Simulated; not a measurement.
# The cost of calculations on Sn4S4

The system is a slab of composition Sn4S4. A run at the r²SCAN level (8 atoms, 7×7×1 k mesh) needed 51 s, on 4 threads of an Arm Neoverse V2. Every run below took under a minute.

Cell: 8 atoms, edges of 4.148, 4.177 and 23.725 Å, angles of 90°. Single points with forces and bands on a path, run with an electronic-structure code. Settings: a 7×7×1 k mesh; no spin polarisation. Hardware for each run: 4 threads of an Arm Neoverse V2.

| Method | Basis | Gap (eV) | Largest force (eV/Å) | Wall time | Notes |
| --- | --- | --- | --- | --- | --- |
| LDA | PAW, 420 eV | 1.13 | 0.793 | 49 s | also band characters |
| revPBE | PAW, 420 eV | 1.21 | 0.436 | 49 s | also band characters |
| r²SCAN | PAW, 500 eV | 1.36 | 0.642 | 51 s | also fields on a grid |

No ratio to LDA is drawn for r²SCAN, since the runs differ in settings.

The r²SCAN run was launched with `dft run input.yaml --threads 4 --pin off --max-ram 11264MiB --backend cpu --events-out ev --progress --plain --runs-dir out`.

Times are wall-clock times, each measured once on a shared host, where other jobs can slow it. The times of the program are those of a development build of December 2026. Gaps lie between the cell's highest filled and lowest empty level on the k mesh. Results belong to these settings; their convergence is not shown here.
